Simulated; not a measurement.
ReO3 at 3 levels of theory: results, times and hardware

ReO3 has 4 atoms, and is taken here with a charge of −1 and with spin multiplicity 1. A run at the PBE0-D4/def2-TZVPD level (163 basis functions) took 1.9 s, on 4 threads of an Arm Neoverse V1, building on an earlier run. Every run below took under ten seconds.

Neighbour distances: Re–O 1.69 to 1.91 Å, O–O 1.44 Å. Single points, computed with an electronic-structure code. Settings: def2-TZVPD (163 functions); no search from other starts; core potential; started from an earlier run. Each run used 4 threads of an Arm Neoverse V1.

Method     Energy (hartree)  HOMO–LUMO gap (eV)  Wall time
PBE-D4     −303.89463        0.58                1.7 s
r²SCAN-D4  −303.98616        0.97                3.1 s
PBE0-D4    −303.79300        2.74                1.9 s

No ratio to PBE-D4 is drawn for r²SCAN-D4 or PBE0-D4, because of a start from an earlier run. The highest filled level lies above zero in at least one run, where the extra charge is then held only by the finite basis.

The PBE0-D4 run was launched with:
    dft run in.yaml --threads 4 --pin off --events-out ev --progress --plain --max-ram 3916MiB

Times are wall-clock times, each measured once on a host shared with other jobs, which makes it rough. The program was a development build of December 2026, and later builds may differ in speed. Results belong to these settings; their convergence is not shown here.
